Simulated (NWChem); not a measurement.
BH3OBr: results and run times by method

BH3OBr (SMILES O[BH2-]Br) has 6 atoms, and is taken here with a charge of −1 and with spin multiplicity 1. A run at the B3LYP/6-31G* level (71 basis functions) finished in 14 s in NWChem, on 1 thread of an AMD EPYC 9R45 (Zen 5). Every run below took under a minute.

Neighbour distances: B–Br 2.01 Å, B–O 1.47 Å, O–H 0.95 Å, B–H 1.23 Å. Single points with forces, run with NWChem 7.3.0. Each one ran with 1 thread of an AMD EPYC 9R45 (Zen 5).

Method  Basis                      Energy (hartree)  HOMO–LUMO gap (eV)  Wall time  Notes
HF      3-21G (46 functions)       −2660.84872       –                   2.0 s
B3LYP   6-31G* (71 functions)      −2675.85994       7.97                14 s       Cartesian functions
TPSSh   def2-TZVP (128 functions)  −2676.10710       6.10                39 s

No ratio to HF/3-21G is drawn for B3LYP/6-31G* or TPSSh/def2-TZVP, since the runs differ in settings.

The B3LYP/6-31G* run was launched with:
    python run.py

Each time is the wall time of a single run on a host shared with other jobs, which makes it rough. Results belong to these settings; their convergence is not shown here.
